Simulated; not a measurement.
# What HF and r²SCAN cost for C2HKS

C2HKS has 5 atoms, and is taken here as neutral and with spin multiplicity 1. A run at the r²SCAN-D4/def2-SVP level (75 basis functions) took 1.9 s, on 1 thread of an Arm Neoverse V2.

Neighbour distances include: K–S 2.86 Å, K–C 3.45 Å, C–S 1.67 Å, C–C 1.21 Å. Single points, computed with an electronic-structure code. Each one ran with 1 thread of an Arm Neoverse V2.
- r²SCAN-D4 (def2-SVP, 75 functions; no search from other starts): 1.9 s; energy −1074.53559 hartree
- HF (STO-3G, 33 functions): 0.16 s; energy −1061.58584 hartree

No cost ratio is given, since the runs differ in settings.

The r²SCAN-D4/def2-SVP run was launched with `dft run input.yaml --threads 1 --pin off --max-ram 2610MiB --events-out events.jsonl --progress --plain --runs-dir runs`.

Each time is the wall time of a single run on a host shared with other jobs, which makes it rough. The program was a development build of December 2026, and later builds may differ in speed. Unless noted, its times include a search for a lower state from other starts. The results hold for the settings shown, and need not be converged.
